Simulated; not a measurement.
# What PBEsol and HSE06 cost for C63As

The system is a supercell of composition C63As with a charge of −1 per cell. A run at the HSE06 level (64 atoms, 1×1×1 shifted k mesh) took 52 s, on 7 threads of an Arm Neoverse V2.

Cell: 64 atoms, edges of 7.108 Å, angles of 90°, 5.61 Å³ per atom. Single point with forces, populations and analysis of states, run with an electronic-structure code. Settings: plane waves to 420 eV with PAW; a 1×1×1 shifted k mesh; no spin polarisation; symmetry off. HSE06 took 52 s on 7 threads of an Arm Neoverse V2. Result: largest force 0.327 eV/Å.

At one k point in this cell, the results of HSE06 may be off.

Starting cell: 64 atoms, edges of 7.108 Å, angles of 90°, 5.61 Å³ per atom. Its atoms' positions may differ from those above. Relaxation of the atoms, computed with an electronic-structure code. Further output: populations. Settings: plane waves to 420 eV with PAW; a 1×1×1 shifted k mesh; no spin polarisation; symmetry off. PBEsol took 32 s on 7 threads of an Arm Neoverse V2. Result: gap 0.49 eV.

The HSE06 run was launched with `dft run in.yaml --threads 7 --pin off --max-ram 13300MiB --runs-dir r --events-out ev --progress --plain`.

Each time is the wall time of a single run on a host shared with other jobs, which makes it rough. The times of the program are those of a development build of December 2026. Gaps lie between the cell's highest filled and lowest empty level on the k mesh. The 1×1×1 mesh is coarse, and a denser one would cost more. Results belong to these settings; their convergence is not shown here.
